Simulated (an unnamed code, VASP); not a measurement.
# What PBE and HSE06 cost for Al16NO23

The system is a supercell of composition Al16NO23 with a charge of +1 per cell. A run at the HSE06 level (40 atoms, 1×1×1 shifted k mesh) took 20 s in the unnamed code, on 8 threads of an Arm Neoverse V1, building on an earlier run.

Cell: 40 atoms, edges of 5.181, 10.361 and 10.361 Å, angles of 55.3°, 8.76 Å³ per atom. Single points with forces, run with the unnamed code. Settings: a 1×1×1 shifted k mesh; no spin polarisation. Each one ran with 8 threads of an Arm Neoverse V1.

| Method | Basis | Gap (eV) | Largest force (eV/Å) | Wall time | Notes |
| --- | --- | --- | --- | --- | --- |
| LDA | PAW (an earlier set), 420 eV | 3.25 | 0.462 | 2.3 s |  |
| PBE | PAW (an earlier set), 550 eV | 3.36 | 0.013 | 3.1 s |  |
| r²SCAN | PAW (an earlier set), 500 eV | 3.92 | 0.148 | 4.5 s |  |
| HSE06 | PAW (an earlier set), 420 eV | 5.34 | 0.604 | 20 s | started from an earlier run; also populations and analysis of states |

No ratio to PBE is drawn for r²SCAN or HSE06, since the runs differ in settings. From LDA to HSE06 the gap goes from 3.25 to 5.34 eV.

The cell is the same as above. Single points with forces and stress, computed with VASP 6.6.1. Settings: no spin polarisation.

| Method | Basis | k mesh | Largest force (eV/Å) | Hardware | Notes |
| --- | --- | --- | --- | --- | --- |
| PBE | PAW (Al, N, O), 520 eV | 1×1×1 | 0.780 | 1 MPI rank, Intel Xeon |  |
| r²SCAN | PAW (Al, N, O), 580 eV | 1×1×1 shifted | 0.152 | 1 MPI rank, Intel Xeon Platinum 8559C (Emerald Rapids) | symmetry off |
| HSE06 | PAW (Al, N, O), 520 eV | 1×1×1 shifted | 0.528 | 1 MPI rank, Intel Xeon Platinum 8559C (Emerald Rapids) | PRECFOCK = Fast; symmetry off; also fields on a grid |

The HSE06 (unnamed code) run was launched with `dft run input.yaml --threads 8 --pin off --max-ram 19783MiB --backend cpu --events-out ev --progress --plain --runs-dir out`.

Times are wall-clock times, each measured once on a host shared with other jobs, which makes it rough. The unnamed code was a development build of December 2026, and later builds may differ in speed. Gaps lie between the cell's highest filled and lowest empty level on the k mesh. The 1×1×1 mesh is coarse, and a denser one would cost more. Results belong to these settings; their convergence is not shown here.
